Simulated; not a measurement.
# How long does r²SCAN take for SrAl2O5?

The system is a crystal of composition SrAl2O5. A run at the r²SCAN level (16 atoms, 6×6×2 k mesh) needed 25 s, on 1 thread of an Intel Xeon 6975P-C (Granite Rapids). Every run below took under five minutes.

Cell: 16 atoms, space group Cmcm, edges of 5.715, 5.715 and 10.526 Å, angles of 90°, 90° and 140.9°, 13.56 Å³ per atom. Single points with forces and stress, computed with an electronic-structure code. Settings: a 6×6×2 k mesh; no spin polarisation. Hardware for each run: 1 thread of an Intel Xeon 6975P-C (Granite Rapids).

| Method | Basis | Gap (eV) | Pressure (GPa) | Largest force (eV/Å) | Wall time | Notes |
| --- | --- | --- | --- | --- | --- | --- |
| PBE | PAW, 420 eV | 2.76 | 0.0 | 0.008 | 79 s | also bands on a path, DOS, populations and fields on a grid |
| r²SCAN | PAW, 500 eV | 3.25 | −3.7 | 0.233 | 25 s |  |

No cost ratio is given, since the runs differ in settings.

The r²SCAN run was launched with `dft run input.yaml --threads 1 --pin off --max-ram 2560MiB --backend cpu --events-out ev --progress --plain --runs-dir out`.

Times are wall-clock times, each measured once on a host shared with other jobs, which makes it rough. The times of the program are those of a development build of December 2026. Gaps are read on the k mesh, which can miss the band edges. The results hold for the settings shown, and need not be converged.
